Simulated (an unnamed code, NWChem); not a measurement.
# How long does B3LYP take for CH5GeO?

CH5GeO has 8 atoms, and is taken here with a charge of −1 and with spin multiplicity 1. A run at the B3LYP/6-31G* level (75 basis functions) finished in 19 s in NWChem, on 1 thread of an AMD EPYC 9R45 (Zen 5).

Neighbour distances: Ge–O 1.88 Å, C–O 1.38 Å, C–H 1.10 Å. No bond of normal length joins CH3GeO, H and H, which come within 1.96 Å. Single points with forces, computed with NWChem 7.3.0. Hardware for each run: 1 thread of an AMD EPYC 9R45 (Zen 5).
- PBE (def2-SVPD, 121 functions): 27 s; energy −2192.54066 hartree, HOMO–LUMO gap 3.70 eV
- HF (3-21G, 50 functions): 2.5 s; energy −2180.29523 hartree, HOMO–LUMO gap 11.70 eV
- B3LYP (6-31G*, 75 functions; Cartesian functions): 19 s; energy −2193.09246 hartree, HOMO–LUMO gap 5.64 eV

No ratio to PBE/def2-SVPD is drawn for B3LYP/6-31G*, since the runs differ in settings. The highest filled level lies above zero in at least one run, where the extra charge is then held only by the finite basis.

Neighbour distances: Ge–O 1.88 Å, C–O 1.38 Å, C–H 1.10 Å. No bond of normal length joins CH3GeO, H and H, which come within 1.96 Å. Single point, run with the unnamed code. Settings: def2-SVPD (121 functions); no search from other starts. r²SCAN-D4 result: energy −2192.92012 hartree.

The B3LYP/6-31G* run was launched with `nwchem test.nw > test.out`.

Each time is the wall time of a single run on a host shared with other jobs, which makes it rough. The results hold for the settings shown, and need not be converged.
